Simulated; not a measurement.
# The cost of calculations on CH2Cl2FSi

CH2Cl2FSi (SMILES F[SiH]C(Cl)Cl) has 7 atoms, and is taken here as neutral and with spin multiplicity 2. A run at the r²SCAN-D4/def2-SVP level (92 basis functions) finished in 1.6 s, on 2 threads of an Intel Xeon 6975P-C (Granite Rapids). Every run below took under ten seconds.

Neighbour distances include: C–Cl 1.78 to 1.80 Å, Si–F 1.62 Å, Si–C 1.92 Å, Si–H 1.45 Å. Single points, run with an electronic-structure code. Settings: unrestricted. Hardware for each run: 2 threads of an Intel Xeon 6975P-C (Granite Rapids).

| Method | Basis | Energy (hartree) | Wall time | Notes |
| --- | --- | --- | --- | --- |
| r²SCAN-D4 | def2-SVP (92 functions) | −1348.40407 | 1.6 s | no search from other starts |
| HF | STO-3G (39 functions) | −1331.34054 | 0.18 s |  |

No cost ratio is given, since the runs differ in settings.

The r²SCAN-D4/def2-SVP run was launched with `dft run input.yaml --threads 2 --pin off --max-ram 4350MiB --events-out events.jsonl --progress --plain --runs-dir runs`.

Times are wall-clock times, each measured once on a shared host, where other jobs can slow it. The times of the program are those of a development build of December 2026. Unless noted, its times include a search for a lower state from other starts. Results belong to these settings; their convergence is not shown here.
